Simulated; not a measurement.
# The cost of calculations on CH2OSSi

CH2OSSi has 6 atoms, and is taken here as neutral and with spin multiplicity 1. A run at the CCSD(T)/def2-TZVPP level (174 basis functions) needed 59 s, on 2 threads of an Arm Neoverse N1. Every run below took under five minutes.

Neighbour distances include: Si–S 2.22 Å, S–O 1.46 Å, C–S 1.67 Å, Si–C 1.77 Å. Single points, run with an electronic-structure code. Settings: def2-TZVPP (174 functions). Hardware for each run: 2 threads of an Arm Neoverse N1.

| Method | Energy (hartree) | Correlation energy (hartree) | HOMO–LUMO gap (eV) | Wall time | Notes |
| --- | --- | --- | --- | --- | --- |
| PBE-D4 | −801.74562 | – | – | 3.2 s |  |
| r²SCAN-D4 | −802.06494 | – | – | 7.0 s |  |
| B3LYP-D4 | −802.21575 | – | – | 4.8 s |  |
| PBE0-D4 | −801.79328 | – | 5.26 | 4.4 s |  |
| ωB97M-V | −802.09688 | – | – | 15 s |  |
| CCSD(T) | −801.03240 | −0.74513 | – | 59 s | 12 frozen orbitals |

With matching settings and hardware, r²SCAN-D4 took about 2.2 times as long as PBE-D4, ωB97M-V about 4.5 times and CCSD(T) about 18 times.

The CCSD(T) run was launched with `dft run in.yaml --threads 2 --pin off --events-out ev --progress --plain --max-ram 4352MiB`.

Times are wall-clock times, each measured once on a host shared with other jobs, which makes it rough. The program was a development build of December 2026, and later builds may differ in speed. Unless noted, its times include a search for a lower state from other starts. The results hold for the settings shown, and need not be converged.
